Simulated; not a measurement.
# What BLYP and CCSD(T) cost for CH2AlBO

CH2AlBO has 6 atoms, and is taken here as neutral and with spin multiplicity 1. A run at the CCSD(T)/def2-TZVPP level (163 basis functions) needed 20 s, on 2 threads of an Arm Neoverse V1. Every run below took under a minute.

Neighbour distances include: Al–B 1.94 Å, C–O 1.16 Å, B–C 1.44 Å, Al–H 1.58 Å. Single points, computed with an electronic-structure code. Each one ran with 2 threads of an Arm Neoverse V1.

| Method | Basis | Energy (hartree) | Correlation energy (hartree) | HOMO–LUMO gap (eV) | Dipole (D) | Wall time | Notes |
| --- | --- | --- | --- | --- | --- | --- | --- |
| BLYP-D4 | def2-TZVPP (163 functions) | −381.79896 | – | 1.67 | – | 1.6 s |  |
| revPBE-D4 | def2-TZVPP (163 functions) | −381.73870 | – | 1.75 | – | 1.4 s |  |
| B97M-V | def2-TZVPP (163 functions) | −381.74605 | – | 1.98 | – | 6.5 s |  |
| r²SCAN-D4 | def2-TZVPP (163 functions) | −381.70751 | – | 2.07 | 3.18 | 3.5 s | also forces |
| HF | 6-31G (44 functions) | −380.31708 | – | – | 3.92 | 0.35 s | also forces |
| HSE06-D4 | def2-TZVPP (163 functions) | −381.51950 | – | 2.54 | – | 2.2 s |  |
| PBE0-D4 | def2-TZVPP (163 functions) | −381.53250 | – | 3.30 | – | 1.9 s |  |
| r²SCAN0-D4 | def2-TZVPP (163 functions) | −381.67615 | – | 3.52 | – | 3.4 s |  |
| B2PLYP | def2-TZVPP (163 functions) | −381.58496 | – | – | – | 3.5 s | 8 frozen orbitals |
| MP2 | def2-QZVPP (301 functions) | −381.08686 | −0.59548 | – | – | 11 s | 8 frozen orbitals |
| RPA@PBE | def2-TZVPP (163 functions) | −381.34153 | −0.91113 | – | – | 4.2 s | 8 frozen orbitals |
| CCSD(T) | def2-TZVPP (163 functions) | −381.08160 | −0.60304 | – | – | 20 s | 8 frozen orbitals |

At the same numerical settings on the same kind of machine, B2PLYP/def2-TZVPP took about 2.3 times as long as BLYP-D4/def2-TZVPP, RPA@PBE/def2-TZVPP about 2.7 times and CCSD(T)/def2-TZVPP about 13 times. No ratio to BLYP-D4/def2-TZVPP is drawn for r²SCAN-D4/def2-TZVPP or MP2/def2-QZVPP, since the runs differ in settings.

The CCSD(T)/def2-TZVPP run was launched with `dft run in.yaml --threads 2 --pin off --events-out ev --progress --plain --max-ram 4352MiB`.

Times are wall-clock times, each measured once on a shared host, where other jobs can slow it. The program was a development build of December 2026, and later builds may differ in speed. Unless noted, its times include a search for a lower state from other starts. Results belong to these settings; their convergence is not shown here.
